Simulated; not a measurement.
The cost of calculations on C2H8BNS

C2H8BNS (SMILES CBSCN) has 13 atoms, and is taken here as neutral and with spin multiplicity 1. A run at the CCSD(T)/def2-TZVPP level (278 basis functions) took 2.8 min, on 4 threads of an Arm Neoverse V2. Every run below took under five minutes.

Neighbour distances include: C–S 1.85 Å, B–S 1.77 Å, C–N 1.43 Å, B–C 1.56 Å. Single points, run with an electronic-structure code. Hardware for each run: 4 threads of an Arm Neoverse V2.

Method     Basis                       Energy (hartree)  Correlation energy (hartree)  HOMO–LUMO gap (eV)  Dipole (D)  Wall time  Notes
PBE-D4     def2-TZVPP (278 functions)  −558.53565        –                             4.10                0.65        2.2 s      also forces
r²SCAN-D4  def2-TZVPP (278 functions)  −558.79827        –                             4.67                0.69        4.1 s      also forces
B3LYP-D4   def2-TZVPP (278 functions)  −558.96723        –                             5.91                0.61        4.1 s      also forces
PBE0-D4    def2-TZVPP (278 functions)  −558.59213        –                             6.32                –           2.5 s
ωB97X-V    def2-TZVPP (278 functions)  −558.81577        –                             10.80               –           7.0 s
B2PLYP     def2-TZVPP (278 functions)  −558.64511        –                             –                   –           4.9 s      9 frozen orbitals
MP2        def2-QZVPP (538 functions)  −558.08025        −0.90601                      –                   –           21 s       9 frozen orbitals
CCSD(T)    def2-TZVPP (278 functions)  −558.09448        −0.93901                      –                   –           2.8 min    9 frozen orbitals

With matching settings and hardware, r²SCAN-D4/def2-TZVPP took about 1.8 times as long as PBE-D4/def2-TZVPP, and B3LYP-D4/def2-TZVPP about 1.8 times. No ratio to PBE-D4/def2-TZVPP is drawn for the other higher levels, since the runs differ in settings.

The CCSD(T)/def2-TZVPP run was launched with:
    dft run in.yaml --threads 4 --pin off --events-out ev --progress --plain --max-ram 10444MiB

Each time is the wall time of a single run on a shared host, where other jobs can slow it. The program was a development build of December 2026, and later builds may differ in speed. Unless noted, its times include a search for a lower state from other starts. The results hold for the settings shown, and need not be converged.
